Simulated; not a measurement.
# How long does CCSD(T) take for C3H8B2FN?

C3H8B2FN (SMILES BNB(F)CC=C) has 15 atoms, and is taken here as neutral and with spin multiplicity 1. A run at the CCSD(T)/def2-SVP level (138 basis functions) took 21 s, on 4 threads of an Arm Neoverse V2.

Neighbour distances include: B–F 1.33 Å, C–C 1.34 to 1.49 Å, B–N 1.41 to 1.43 Å, B–C 1.58 Å. Single points, run with an electronic-structure code. Hardware for each run: 4 threads of an Arm Neoverse V2.

| Method | Basis | Energy (hartree) | Correlation energy (hartree) | Wall time | Notes |
| --- | --- | --- | --- | --- | --- |
| MP2 | def2-TZVPP (329 functions) | −322.91714 | −1.14461 | 6.3 s | 7 frozen orbitals |
| CCSD(T) | def2-SVP (138 functions) | −322.41516 | −1.01236 | 21 s | 7 frozen orbitals |

No ratio is drawn from the two times, since the runs differ in settings.

Another geometry was used too. Neighbour distances include: B–F 1.34 Å, C–C 1.32 to 1.50 Å, B–N 1.41 to 1.42 Å, B–C 1.59 Å. Single point, run with an electronic-structure code. Settings: def2-SVP (138 functions); no search from other starts. r²SCAN-D4 took 1.5 s on 4 threads of an Arm Neoverse V2. Result: energy −323.11273 hartree.

The CCSD(T)/def2-SVP run was launched with `dft run input.yaml --threads 4 --pin off --max-ram 7830MiB --events-out events.jsonl --progress --plain --runs-dir runs`.

Each time is the wall time of a single run on a shared host, where other jobs can slow it. The program was a development build of December 2026, and later builds may differ in speed. Unless noted, its times include a search for a lower state from other starts. Results belong to these settings; their convergence is not shown here.
